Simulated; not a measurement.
# How long does HSE06 take for MgIn32O48?

The system is a supercell of composition MgIn32O48. A run at the HSE06 level (81 atoms, 1×1×1 shifted k mesh) took 24 s, on one NVIDIA GB200 GPU and 8 threads of an Arm Neoverse V2. Every run below took under a minute.

Cell: 81 atoms, edges of 10.161 Å, angles of 90°, 12.95 Å³ per atom. Single points with forces, populations and analysis of states, run with an electronic-structure code. Settings: a 1×1×1 shifted k mesh; no spin polarisation; symmetry off. Each one ran with one NVIDIA GB200 GPU and 8 threads of an Arm Neoverse V2.
- r²SCAN (plane waves to 500 eV with PAW): 4.4 s; gap 1.29 eV, largest force 0.074 eV/Å
- HSE06 (plane waves to 420 eV with PAW): 24 s; gap 1.51 eV, largest force 0.131 eV/Å

No ratio is drawn from the two times, since the runs differ in settings. At one k point in this cell, the results of HSE06 may be off.

The HSE06 run was launched with `dft run in.yaml --threads 8 --pin off --max-ram 118750MiB --runs-dir r --events-out ev --progress --plain --backend cuda --devices 0, --max-vram 170GiB`.

Times are wall-clock times, each measured once on a host shared with other jobs, which makes it rough. Other jobs may have used the GPU too. The program was a development build of December 2026, and later builds may differ in speed. Gaps lie between the cell's highest filled and lowest empty level on the k mesh. Results belong to these settings; their convergence is not shown here.
